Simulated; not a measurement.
# What PBE and CCSD(T) cost for CHFISi

CHFISi has 5 atoms, and is taken here with a charge of +1 and with spin multiplicity 1. A run at the CCSD(T)/def2-TZVPP level (168 basis functions) needed 73 s, on 2 threads of an Arm Neoverse V2. Every run below took under five minutes.

Neighbour distances include: Si–I 2.90 Å, C–I 2.08 Å, Si–C 1.84 Å, C–F 1.26 Å. Single points, computed with an electronic-structure code. Settings: def2-TZVPP (168 functions); core potential. Hardware for each run: 2 threads of an Arm Neoverse V2.

| Method | Energy (hartree) | Correlation energy (hartree) | HOMO–LUMO gap (eV) | Wall time | Notes |
| --- | --- | --- | --- | --- | --- |
| PBE-D4 | −725.13834 | – | – | 1.8 s |  |
| r²SCAN-D4 | −725.44897 | – | – | 4.4 s |  |
| B3LYP-D4 | −725.54122 | – | – | 2.9 s |  |
| PBE0-D4 | −725.17273 | – | 4.02 | 2.8 s |  |
| ωB97M-V | −725.34423 | – | – | 9.0 s |  |
| CCSD(T) | −724.16351 | −1.01528 | – | 73 s | 11 frozen orbitals |

At the same numerical settings on the same kind of machine, r²SCAN-D4 took about 2.5 times as long as PBE-D4, ωB97M-V about 5.1 times and CCSD(T) about 41 times.

The CCSD(T) run was launched with `dft run in.yaml --threads 2 --pin off --events-out ev --progress --plain --max-ram 4352MiB`.

Times are wall-clock times, each measured once on a shared host, where other jobs can slow it. The program was a development build of December 2026, and later builds may differ in speed. Unless noted, its times include a search for a lower state from other starts. The results hold for the settings shown, and need not be converged.
